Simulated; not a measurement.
# Timings for Cr4Te8: PBE, r²SCAN and more

The system is a slab of composition Cr4Te8. A relaxation of the atoms and part of the cell at the r²SCAN level (12 atoms, 12×12×1 k mesh) finished in 6.1 min, on 8 threads of an AMD EPYC 9R45 (Zen 5). Every run below took under ten minutes.

Starting cell: 12 atoms, edges of 3.721, 3.721 and 67.825 Å, angles of 90°, 90° and 120°. Relaxations of the atoms and part of the cell, run with an electronic-structure code. Further output: populations and fields on a grid. Settings: a 12×12×1 k mesh; spin-polarised. Each one ran with 8 threads of an AMD EPYC 9R45 (Zen 5).

| Method | Basis | Gap (eV) | Net moment (μB) | Wall time |
| --- | --- | --- | --- | --- |
| LDA | PAW, 420 eV | none | 9.22 | 3.3 min |
| PBE | PAW, 420 eV | none | 9.84 | 4.1 min |
| r²SCAN | PAW, 500 eV | none | 10.29 | 6.1 min |

No ratio to PBE is drawn for r²SCAN, since the runs differ in settings.

The r²SCAN run was launched with `dft run input.yaml --threads 8 --pin off --max-ram 22528MiB --backend cpu --events-out ev --progress --plain --runs-dir out`.

Each time is the wall time of a single run on a host shared with other jobs, which makes it rough. The times of the program are those of a development build of December 2026. With spin, its times can include a search for a lower state. Some runs may not have reached the lowest state. The results hold for the settings shown, and need not be converged.
